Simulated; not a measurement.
# The cost of calculations on CH2FNaOSi

CH2FNaOSi has 7 atoms, and is taken here as neutral and with spin multiplicity 1. A run at the r²SCAN-D4/def2-SVP level (85 basis functions) took 2.0 s, on 1 thread of an Intel Xeon Platinum 8488C (Sapphire Rapids).

Neighbour distances include: Na–Si 2.69 Å, Si–F 1.72 Å, Si–C 1.87 Å, Na–F 2.07 Å. Single points, computed with an electronic-structure code. Each one ran with 1 thread of an Intel Xeon Platinum 8488C (Sapphire Rapids).

| Method | Basis | Energy (hartree) | Wall time | Notes |
| --- | --- | --- | --- | --- |
| r²SCAN-D4 | def2-SVP (85 functions) | −665.73238 | 2.0 s | no search from other starts |
| HF | STO-3G (35 functions) | −655.92948 | 0.20 s |  |

No cost ratio is given, since the runs differ in settings.

The r²SCAN-D4/def2-SVP run was launched with `dft run input.yaml --threads 1 --pin off --max-ram 2610MiB --events-out events.jsonl --progress --plain --runs-dir runs`.

Times are wall-clock times, each measured once on a host shared with other jobs, which makes it rough. The program was a development build of December 2026, and later builds may differ in speed. Unless noted, its times include a search for a lower state from other starts. The results hold for the settings shown, and need not be converged.
